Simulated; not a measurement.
How long does r²SCAN take for GaGeSiHF?

GaGeSiHF has 5 atoms, and is taken here with a charge of +1 and with spin multiplicity 1. A run at the r²SCAN-D4/def2-SVP level (101 basis functions) took 8.4 s, on 1 thread of an AMD EPYC (Zen 3). Every run below took under a minute.

Neighbour distances: Ge–Si 2.47 Å, Ge–F 2.13 Å, Ga–F 2.22 Å, Si–H 1.55 Å. Single points, computed with an electronic-structure code. Each run used 1 thread of an AMD EPYC (Zen 3).

Method     Basis                     Energy (hartree)  HOMO–LUMO gap (eV)  Wall time  Notes
r²SCAN-D4  def2-SVP (101 functions)  −4390.75117       1.45                8.4 s      no search from other starts
HF         STO-3G (51 functions)     −4336.52834       –                   11 s

No ratio is drawn from the two times, since the runs differ in settings.

The r²SCAN-D4/def2-SVP run was launched with:
    dft run input.yaml --threads 1 --pin off --max-ram 2610MiB --events-out events.jsonl --progress --plain --runs-dir runs

Each time is the wall time of a single run on a host shared with other jobs, which makes it rough. The program was a development build of December 2026, and later builds may differ in speed. Unless noted, its times include a search for a lower state from other starts. Results belong to these settings; their convergence is not shown here.
